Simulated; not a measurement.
# Timings for IrPt3: PBE, RPA@PBE and more

IrPt3 has 4 atoms, and is taken here with a charge of −1 and with spin multiplicity 3, which need not be its ground state. A run at the RPA@PBE/def2-TZVPD level (172 basis functions) took 4.5 s, on 4 threads of an AMD EPYC 9R45 (Zen 5), building on an earlier run.

Neighbour distances: Pt–Pt 2.70 Å, Ir–Pt 2.35 to 2.43 Å. Single points, computed with an electronic-structure code. Settings: def2-TZVPD (172 functions); unrestricted; no search from other starts; core potential; started from an earlier run. Each one ran with 4 threads of an AMD EPYC 9R45 (Zen 5).

| Method | Energy (hartree) | Correlation energy (hartree) | Wall time | Notes |
| --- | --- | --- | --- | --- |
| BLYP-D4 | −462.48126 | – | 4.6 s |  |
| PBE-D4 | −462.70263 | – | 2.6 s |  |
| r²SCAN-D4 | −462.69243 | – | 5.5 s |  |
| HF | −458.69823 | – | 6.0 s |  |
| LC-ωPBE | −462.40554 | – | 7.5 s |  |
| PBE0-D4 | −462.41292 | – | 7.0 s |  |
| PBE-QIDH | −461.65796 | – | 28 s | no frozen orbitals |
| MP2 | −460.46933 | −1.77110 | 6.5 s | no frozen orbitals |
| RPA@PBE | −460.94485 | −2.45330 | 4.5 s | no frozen orbitals |

No ratio to PBE-D4 is drawn for the higher levels, because of a start from an earlier run. ⟨S²⟩ of the unrestricted determinant reaches 4.15, against 2.00 for a pure spin state.

The RPA@PBE run was launched with `dft run in.yaml --threads 4 --pin off --events-out ev --progress --plain --max-ram 3916MiB`.

Times are wall-clock times, each measured once on a host shared with other jobs, which makes it rough. The program was a development build of December 2026, and later builds may differ in speed. The results hold for the settings shown, and need not be converged.
